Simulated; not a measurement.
Al32O48F at 3 levels of theory: results, times and hardware

The system is a supercell of composition Al32O48F with a charge of +1 per cell. A run at the HSE06 level (81 atoms, 1×1×1 k mesh) finished in 38 s, on one NVIDIA H100 GPU and 5 threads of an AMD EPYC 7R13 (Zen 3), building on an earlier run. Every run below took under a minute.

Cell: 81 atoms, edges of 10.361 Å, angles of 55.3°, 8.65 Å³ per atom. Single points with forces, run with an electronic-structure code. Settings: a 1×1×1 k mesh; spin-polarised; total moment held. Each one ran with one NVIDIA H100 GPU and 5 threads of an AMD EPYC 7R13 (Zen 3).

Method  Basis                         Gap (eV)  Largest force (eV/Å)  Net moment (μB)  Wall time  Notes
PBE     PAW (an earlier set), 420 eV  0.50      0.035                 2.00             5.1 s      started from an earlier run
r²SCAN  PAW (an earlier set), 500 eV  0.85      0.509                 2.00             8.6 s
HSE06   PAW (an earlier set), 420 eV  1.94      0.934                 2.00             38 s       started from an earlier run; also populations, field gradients and analysis of states

No ratio to PBE is drawn for r²SCAN or HSE06, since the runs differ in settings. From PBE to HSE06 the gap goes from 0.50 to 1.94 eV.

Each time is the wall time of a single run on a host shared with other jobs, which makes it rough. Other jobs may have used the GPU too. The program was a development build of December 2026, and later builds may differ in speed. With spin, its times can include a search for a lower state. Gaps lie between the cell's highest filled and lowest empty level on the k mesh. The 1×1×1 mesh is coarse, and a denser one would cost more. Results belong to these settings; their convergence is not shown here.
